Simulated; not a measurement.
Ca3Pd2Zn3 at 2 levels of theory: results, times and hardware

The system is a crystal of composition Ca3Pd2Zn3. A run at the r²SCAN level (8 atoms, 6×6×6 k mesh) finished in 2.7 min, on 1 thread of an Arm Neoverse N1. Every run below took under five minutes.

Cell: 8 atoms, space group R32, edges of 5.861 Å, angles of 79.4°, 24.03 Å³ per atom. Single points with forces and stress, run with an electronic-structure code. Settings: a 6×6×6 k mesh; no spin polarisation. Each run used 1 thread of an Arm Neoverse N1.

Method  Basis        Gap (eV)  Pressure (GPa)  Largest force (eV/Å)  Wall time
PBE     PAW, 420 eV  none      0.0             0.003                 69 s
r²SCAN  PAW, 500 eV  none      −1.4            0.226                 2.7 min

No cost ratio is given, since the runs differ in settings.

The r²SCAN run was launched with:
    dft run input.yaml --threads 1 --pin off --max-ram 2560MiB --backend cpu --events-out ev --progress --plain --runs-dir out

Times are wall-clock times, each measured once on a host shared with other jobs, which makes it rough. The program was a development build of December 2026, and later builds may differ in speed. Results belong to these settings; their convergence is not shown here.
